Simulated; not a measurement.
LiBSiH4 at 6 levels of theory: results, times and hardware

LiBSiH4 has 7 atoms, and is taken here as neutral and with spin multiplicity 1. A run at the CCSD(T)/def2-TZVPP level (148 basis functions) finished in 13 s, on 2 threads of an Arm Neoverse V1. Every run below took under a minute.

Neighbour distances: B–Si 1.87 Å, Li–B 2.11 Å, Si–H 1.49 Å, H–H 0.75 Å. No bond of normal length joins LiBSiH2 and H2, which come within 2.05 Å. Single points, run with an electronic-structure code. Settings: def2-TZVPP (148 functions). Each run used 2 threads of an Arm Neoverse V1.

Method     Energy (hartree)  Correlation energy (hartree)  HOMO–LUMO gap (eV)  Wall time  Notes
PBE-D4     −323.89997        –                             –                   1.8 s
r²SCAN-D4  −324.06550        –                             –                   3.7 s
B3LYP-D4   −324.16901        –                             –                   1.7 s
PBE0-D4    −323.93728        –                             2.67                1.7 s
ωB97M-V    −324.06070        –                             –                   6.5 s
CCSD(T)    −323.58700        −0.34001                      –                   13 s       6 frozen orbitals

On like hardware and at like settings, r²SCAN-D4 took about 2.0 times as long as PBE-D4, ωB97M-V about 3.6 times and CCSD(T) about 7.2 times.

The CCSD(T) run was launched with:
    dft run in.yaml --threads 2 --pin off --events-out ev --progress --plain --max-ram 4352MiB

Times are wall-clock times, each measured once on a shared host, where other jobs can slow it. The times of the program are those of a development build of December 2026. Unless noted, its times include a search for a lower state from other starts. The results hold for the settings shown, and need not be converged.
